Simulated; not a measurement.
# B4As3P at 4 levels of theory: results, times and hardware

The system is a crystal of composition B4As3P. A run at the HSE06 level (8 atoms, 4×4×4 k mesh) finished in 7.0 min, on 4 threads of an Intel Xeon at 2.5 GHz (Skylake/Cascade Lake). Every run below took under ten minutes.

Cell: 8 atoms, space group Cm, edges of 5.781, 5.781 and 5.784 Å, angles of 99.6°, 99.6° and 33.6°, 13.16 Å³ per atom. Single points with forces, stress and bands on a path, computed with an electronic-structure code. Settings: no spin polarisation. Hardware for each run: 4 threads of an Intel Xeon at 2.5 GHz (Skylake/Cascade Lake).

| Method | Basis | k mesh | Gap (eV) | Pressure (GPa) | Largest force (eV/Å) | Wall time |
| --- | --- | --- | --- | --- | --- | --- |
| PBE | PAW, 420 eV | 8×8×4 | 1.15 | 2.0 | 0.070 | 27 s |
| r²SCAN | PAW, 500 eV | 8×8×4 | 1.33 | 0.0 | 0.001 | 34 s |
| HSE06 | PAW, 420 eV | 4×4×4 | 2.03 | −1.1 | 0.031 | 7.0 min |
| PBE0 | PAW, 420 eV | 4×4×4 | 2.72 | −1.2 | 0.031 | 7.9 min |

No ratio to PBE is drawn for r²SCAN, HSE06 or PBE0, since the runs differ in settings.

Starting cell: 8 atoms, space group Cm, edges of 5.808, 5.808 and 5.811 Å, angles of 99.6°, 99.6° and 33.6°, 13.34 Å³ per atom. Relaxation of cell and atoms, run with an electronic-structure code. Settings: plane waves to 500 eV with PAW; an 8×8×4 k mesh; no spin polarisation. r²SCAN took 2.1 min on 4 threads of an Intel Xeon at 2.5 GHz (Skylake/Cascade Lake). Result: relaxed volume 13.16 Å³/atom, gap 1.33 eV.

The HSE06 run was launched with `dft run input.yaml --threads 4 --pin off --max-ram 6451MiB --backend cpu --events-out ev --progress --plain --runs-dir out`.

Each time is the wall time of a single run on a host shared with other jobs, which makes it rough. The times of the program are those of a development build of December 2026. Gaps are read on the k mesh, which can miss the band edges. The results hold for the settings shown, and need not be converged.
